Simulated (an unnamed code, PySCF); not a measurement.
# What CCSD(T) cost for C6H10

C6H10 (SMILES CCC#CCC) has 16 atoms, and is taken here as neutral and with spin multiplicity 1. A run at the CCSD(T)/def2-TZVPP level (326 basis functions) took 17 s in the unnamed code, on one NVIDIA H100 GPU and 2 threads of an AMD EPYC 7R13 (Zen 3).

Neighbour distances: C–C 1.20 to 1.53 Å, C–H 1.09 to 1.10 Å. Single points, computed with the unnamed code. Hardware for each run: one NVIDIA H100 GPU and 2 threads of an AMD EPYC 7R13 (Zen 3).

| Method | Basis | Energy (hartree) | Correlation energy (hartree) | HOMO–LUMO gap (eV) | Dipole (D) | Wall time | Notes |
| --- | --- | --- | --- | --- | --- | --- | --- |
| LDA | def2-TZVPP (326 functions) | −232.45987 | – | 6.06 | – | 8.0 s |  |
| BLYP-D4 | def2-TZVPP (326 functions) | −234.58572 | – | 6.01 | – | 7.0 s |  |
| B97M-V | def2-TZVPP (326 functions) | −234.69637 | – | 6.56 | – | 8.0 s |  |
| r²SCAN-D4 | def2-TZVPP (326 functions) | −234.53955 | – | 6.75 | 0.15 | 8.5 s | also forces |
| HSE06-D4 | def2-TZVPP (326 functions) | −234.38721 | – | 7.41 | – | 5.5 s |  |
| PBE0-D4 | def2-TZVPP (326 functions) | −234.40257 | – | 8.18 | – | 5.0 s |  |
| r²SCANh-D4 | def2-TZVPP (326 functions) | −234.53116 | – | 7.52 | – | 8.5 s |  |
| B2PLYP | def2-TZVPP (326 functions) | −234.46709 | – | – | – | 10 s | 6 frozen orbitals |
| MP2 | aug-pcseg-2 (506 functions) | −234.14419 | −1.00232 | – | – | 7.5 s | 6 frozen orbitals; scalar-relativistic |
| RPA@PBE | def2-TZVPP (326 functions) | −234.67294 | −1.65945 | – | – | 7.0 s | 6 frozen orbitals |
| CCSD(T) | def2-TZVPP (326 functions) | −234.16386 | −1.09700 | – | – | 17 s | 6 frozen orbitals |

No ratio to LDA/def2-TZVPP is drawn for the higher levels, because of different settings or a GPU on a shared host.

Another geometry was used too. Neighbour distances: C–C 1.20 to 1.53 Å, C–H 1.09 Å. Single points, computed with PySCF 2.14.0. Settings: 6-31G* (104 functions). Hardware for each run: 1 thread of an Intel Xeon at 2.7 GHz.

| Method | Energy (hartree) | Correlation energy (hartree) | HOMO–LUMO gap (eV) | Dipole (D) | Notes |
| --- | --- | --- | --- | --- | --- |
| PBE | −234.25694 | – | 6.49 | 0.13 |  |
| r²SCAN | −234.43407 | – | 7.02 | 0.16 |  |
| B3LYP | −234.59973 | – | 8.26 | 0.12 |  |
| B2PLYP | −234.29700 | – | – | – | 6 frozen orbitals |
| CCSD(T) | −233.82587 | −0.84974 | – | – | 6 frozen orbitals |

The CCSD(T)/def2-TZVPP run was launched with `dft run in.yaml --threads 2 --pin off --events-out ev --progress --plain --max-ram 32768MiB --backend cuda --devices 0, --max-vram 18GiB`.

Times are wall-clock times, each measured once on a host shared with other jobs, which makes it rough. Other jobs may have used the GPU too. The times of the unnamed code are those of a development build of December 2026. Unless noted, its times include a search for a lower state from other starts. The results hold for the settings shown, and need not be converged.
